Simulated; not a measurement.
# Timings for C2H8AlBO: r²SCAN, CCSD(T) and more

C2H8AlBO has 13 atoms, and is taken here as neutral and with spin multiplicity 1. A run at the CCSD(T)/def2-SVP level (114 basis functions) finished in 9.0 s, on 2 threads of an Intel Xeon Platinum 8259CL (Cascade Lake). Every run below took under ten seconds.

Neighbour distances include: Al–O 1.95 Å, Al–C 1.95 to 2.05 Å, C–O 1.50 Å, B–C 1.47 Å. Single points, computed with an electronic-structure code. Hardware for each run: 2 threads of an Intel Xeon Platinum 8259CL (Cascade Lake).

| Method | Basis | Energy (hartree) | Correlation energy (hartree) | Wall time | Notes |
| --- | --- | --- | --- | --- | --- |
| MP2 | def2-TZVPP (278 functions) | −422.70553 | −0.78496 | 7.8 s | 9 frozen orbitals |
| CCSD(T) | def2-SVP (114 functions) | −422.33683 | −0.71021 | 9.0 s | 9 frozen orbitals |

No ratio is drawn from the two times, since the runs differ in settings.

Another geometry was used too. Neighbour distances include: Al–O 1.80 Å, Al–C 1.99 to 2.06 Å, C–O 1.53 Å, B–C 1.49 Å. Single point, computed with an electronic-structure code. Settings: def2-SVP (114 functions); no search from other starts. r²SCAN-D4 took 2.0 s on 2 threads of an Intel Xeon Platinum 8259CL (Cascade Lake). Result: energy −423.15379 hartree, HOMO–LUMO gap 5.16 eV.

The CCSD(T)/def2-SVP run was launched with `dft run input.yaml --threads 2 --pin off --max-ram 5220MiB --events-out events.jsonl --progress --plain --runs-dir runs`.

Times are wall-clock times, each measured once on a shared host, where other jobs can slow it. The times of the program are those of a development build of December 2026. Unless noted, its times include a search for a lower state from other starts. Results belong to these settings; their convergence is not shown here.
